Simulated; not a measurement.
HgI2 at 5 levels of theory: results, times and hardware

The system is a crystal of composition HgI2. A run at the HSE06 level (6 atoms, 6×6×2 k mesh) needed 94 s, on 4 threads of an Arm Neoverse V2. Every run below took under five minutes.

Cell: 6 atoms, space group P6_3/mmc, edges of 4.156, 4.156 and 14.397 Å, angles of 90°, 90° and 120°, 35.89 Å³ per atom. Single points with forces and stress, run with an electronic-structure code. Settings: no spin polarisation.

Method  Basis        k mesh   Gap (eV)  Pressure (GPa)  Largest force (eV/Å)  Wall time  Hardware                    Notes
PBE     PAW, 420 eV  12×12×2  0.46      1.7             0.072                 14 s       2 threads, Arm Neoverse V1  also bands on a path
PBEsol  PAW, 420 eV  6×6×2    0.42      −0.7            0.158                 2.5 s      4 threads, Arm Neoverse V2
r²SCAN  PAW, 500 eV  12×12×2  0.70      0.9             0.001                 33 s       2 threads, Arm Neoverse V1  also bands on a path
HSE06   PAW, 420 eV  6×6×2    1.23      0.6             0.167                 94 s       4 threads, Arm Neoverse V2

At the same numerical settings on the same kind of machine, HSE06 took about 37 times as long as PBEsol. No ratio to PBEsol is drawn for r²SCAN, since the runs differ in hardware and settings. From PBEsol to HSE06 the gap goes from 0.42 to 1.23 eV.

Starting cell: 6 atoms, space group P6_3/mmc, edges of 4.136, 4.136 and 14.291 Å, angles of 90°, 90° and 120°, 35.29 Å³ per atom. Relaxation of cell and atoms, computed with an electronic-structure code. Settings: plane waves to 500 eV with PAW; a 6×6×2 k mesh; no spin polarisation. r²SCAN+rVV10 took 80 s on 2 threads of an Arm Neoverse V1. Result: relaxed volume 35.89 Å³/atom, gap 0.69 eV.

The HSE06 run was launched with:
    dft run input.yaml --threads 4 --pin off --max-ram 4608MiB --backend cpu --events-out ev --progress --plain --runs-dir out

Each time is the wall time of a single run on a shared host, where other jobs can slow it. The times of the program are those of a development build of December 2026. Gaps are read on the k mesh, which can miss the band edges. The results hold for the settings shown, and need not be converged.
